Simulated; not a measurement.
# Si18N23Se: results and run times by method

The system is a supercell of composition Si18N23Se. A run at the HSE06 level (42 atoms, 1×1×1 shifted k mesh) needed 22 s, on one NVIDIA H100 GPU and 2 threads of an AMD EPYC 7R13 (Zen 3). Every run below took under a minute.

Cell: 42 atoms, edges of 7.625, 7.625 and 8.731 Å, angles of 90°, 90° and 120°, 10.47 Å³ per atom. Single points with forces, populations, fields on a grid and analysis of states, computed with an electronic-structure code. Settings: a 1×1×1 shifted k mesh; spin-polarised; symmetry off. Each one ran with one NVIDIA H100 GPU and 2 threads of an AMD EPYC 7R13 (Zen 3).

| Method | Basis | Gap (eV) | Largest force (eV/Å) | Net moment (μB) | Wall time |
| --- | --- | --- | --- | --- | --- |
| r²SCAN | PAW, 500 eV | 2.16 | 0.449 | 1.00 | 9.6 s |
| HSE06 | PAW, 420 eV | 2.69 | 0.344 | 1.00 | 22 s |

No ratio is drawn from the two times, since the runs differ in settings.

The HSE06 run was launched with `dft run in.yaml --threads 2 --pin off --max-ram 19000MiB --runs-dir r --events-out ev --progress --plain --backend cuda --devices 0, --max-vram 18GiB`.

Times are wall-clock times, each measured once on a host shared with other jobs, which makes it rough. Other jobs may have used the GPU too. The times of the program are those of a development build of December 2026. With spin, its times can include a search for a lower state. Gaps lie between the cell's highest filled and lowest empty level on the k mesh. The 1×1×1 mesh is coarse, and a denser one would cost more. Results belong to these settings; their convergence is not shown here.
